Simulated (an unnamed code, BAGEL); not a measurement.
# GaSiNH6 at 2 levels of theory: results, times and hardware

GaSiNH6 (SMILES N[SiH2][GaH2]) has 9 atoms, and is taken here as neutral and with spin multiplicity 3, which need not be its ground state. A run at the r²SCAN-D4/def2-SVP level (94 basis functions) took 7.8 s in the unnamed code, on 2 threads of an AMD EPYC (Zen 3). Every run below took under ten seconds.

Neighbour distances include: Ga–Si 2.41 Å, Si–N 1.73 Å, Ga–H 1.62 to 1.63 Å, Si–H 1.47 to 1.49 Å. Single point, run with the unnamed code. Settings: def2-SVP (94 functions); unrestricted; no search from other starts. r²SCAN-D4 took 7.8 s on 2 threads of an AMD EPYC (Zen 3). Result: energy −2272.12105 hartree.

Another geometry was used too. Neighbour distances include: Ga–Si 2.41 Å, Si–N 1.73 Å, Ga–H 1.62 to 1.63 Å, Si–H 1.48 to 1.49 Å. Single point, computed with BAGEL 1.2.2. Settings: cc-pVDZ (89 functions); restricted open-shell; density fitting with qzvpp-jkfit. HF took 6.0 s on 1 thread of an Arm Neoverse V2. Result: energy −2269.94327 hartree, dipole 4.48 D.

The r²SCAN-D4/def2-SVP run was launched with `dft run input.yaml --threads 2 --pin off --max-ram 4350MiB --events-out events.jsonl --progress --plain --runs-dir runs`.

Each time is the wall time of a single run on a shared host, where other jobs can slow it. The unnamed code was a development build of December 2026, and later builds may differ in speed. Results belong to these settings; their convergence is not shown here.
